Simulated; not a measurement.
How long does CCSD(T) take for CHOSi?

CHOSi has 4 atoms, and is taken here with a charge of +1 and with spin multiplicity 3, which need not be its ground state. A run at the CCSD(T)/def2-QZVPP level (214 basis functions) finished in 77 s, on 4 threads of an Arm Neoverse N1.

Neighbour distances: Si–C 1.84 Å, C–O 1.14 Å, Si–H 1.52 Å. Single points, computed with an electronic-structure code.

Method         Basis                       Energy (hartree)  Correlation energy (hartree)  Wall time  Hardware                                            Notes
PBE            cc-pVDZ (51 functions)      −402.73663        –                             1.1 s      1 thread, Arm Neoverse V1                           unrestricted
r²SCAN         cc-pVDZ (51 functions)      −402.92215        –                             3.5 s      1 thread, Arm Neoverse V1                           unrestricted; also forces
HF             cc-pVDZ (51 functions)      −401.87629        –                             0.85 s     1 thread, Arm Neoverse V1                           unrestricted
B3LYP          cc-pVDZ (51 functions)      −403.01913        –                             1.8 s      1 thread, Arm Neoverse V1                           unrestricted
r²SCAN0        cc-pVDZ (51 functions)      −402.89482        –                             3.6 s      1 thread, Arm Neoverse V1                           unrestricted
ωB97M-V        cc-pVDZ (51 functions)      −402.95036        –                             8.5 s      1 thread, Arm Neoverse V1                           unrestricted; also forces
PBE-QIDH       cc-pVDZ (51 functions)      −402.61652        –                             3.5 s      1 thread, Arm Neoverse V1                           7 frozen orbitals; unrestricted
MP2            cc-pVDZ (51 functions)      −402.23344        −0.36033                      1.4 s      1 thread, Arm Neoverse V1                           7 frozen orbitals; restricted open-shell
RPA@PBE        cc-pVDZ (51 functions)      −402.41933        −0.57814                      1.8 s      1 thread, Arm Neoverse V1                           7 frozen orbitals; unrestricted
MRCISD+Q(2,4)  6-31G (33 functions)        −402.01956        –                             1.4 s      1 thread, Arm Neoverse V1                           frozen core; restricted open-shell
CCSD(T)        cc-pVDZ (51 functions)      −402.26477        −0.38848                      8.5 s      1 thread, Arm Neoverse V1                           7 frozen orbitals; unrestricted; also forces
CCSD(T)        def2-TZVPP (118 functions)  −402.39134        −0.46890                      9.0 s      1 × NVIDIA H100 + 2 threads, AMD EPYC 7R13 (Zen 3)  7 frozen orbitals; unrestricted
CCSD(T)        def2-QZVPP (214 functions)  −402.43330        −0.49745                      77 s       4 threads, Arm Neoverse N1                          7 frozen orbitals; unrestricted
CCSDT          6-31G (33 functions)        −402.02724        −0.27110                      41 s       1 thread, Arm Neoverse V1                           7 frozen orbitals; unrestricted; also forces
CCSDT(Q)       cc-pVDZ (51 functions)      −402.26768        −0.39139                      67 s       1 thread, Arm Neoverse V1                           7 frozen orbitals; unrestricted

No ratio to PBE/cc-pVDZ is drawn for the higher levels, because of different hardware or settings or searches for a lower state. CCSDT(Q)/cc-pVDZ lies 2.91 millihartree below CCSD(T)/cc-pVDZ.

The CCSD(T)/def2-QZVPP run was launched with:
    dft run in.yaml --threads 4 --pin off --events-out ev --progress --plain --max-ram 9574MiB

Times are wall-clock times, each measured once on a host shared with other jobs, which makes it rough. Other jobs may have used the GPU too. The program was a development build of December 2026, and later builds may differ in speed. Unless noted, its times include a search for a lower state from other starts. The results hold for the settings shown, and need not be converged.
